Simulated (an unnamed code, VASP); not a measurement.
Timings for SrZn3: LDA, r²SCAN and more

The system is a crystal of composition SrZn3. A run at the r²SCAN level (4 atoms, 8×8×8 k mesh) took 8.2 s in the unnamed code, on 2 threads of an Arm Neoverse V2.

Cell: 4 atoms, space group Pm-3m, edges of 4.561 Å, angles of 90°, 23.73 Å³ per atom. Single points with forces, stress and populations, computed with the unnamed code. Settings: an 8×8×8 k mesh; no spin polarisation. Each one ran with 2 threads of an Arm Neoverse V2.

Method  Basis        Gap (eV)  Pressure (GPa)  Wall time  Notes
LDA     PAW, 420 eV  none      −4.2            2.9 s
PBEsol  PAW, 420 eV  none      −2.5            3.1 s
r²SCAN  PAW, 500 eV  none      −1.3            8.2 s      also fields on a grid

No ratio to LDA is drawn for r²SCAN, since the runs differ in settings.

Starting cell: 4 atoms, space group Pm-3m, edges of 4.780 Å, angles of 90°, 27.30 Å³ per atom. Relaxations of cell and atoms, run with VASP 6.6.1. Settings: no spin polarisation. Each one ran with 1 MPI rank on an AMD EPYC (Zen 5).

Method  Basis                    k mesh  Relaxed volume (Å³/atom)  Gap (eV)
LDA     PAW (Sr_sv, Zn), 500 eV  6×6×6   20.93                     none
r²SCAN  PAW (Sr_sv, Zn), 550 eV  4×4×4   22.90                     none

r²SCAN includes a first relaxation with PBE.

The r²SCAN (unnamed code) run was launched with:
    dft run input.yaml --threads 2 --pin off --max-ram 2662MiB --backend cpu --events-out ev --progress --plain --runs-dir out

Times are wall-clock times, each measured once on a host shared with other jobs, which makes it rough. The unnamed code was a development build of December 2026, and later builds may differ in speed. The results hold for the settings shown, and need not be converged.
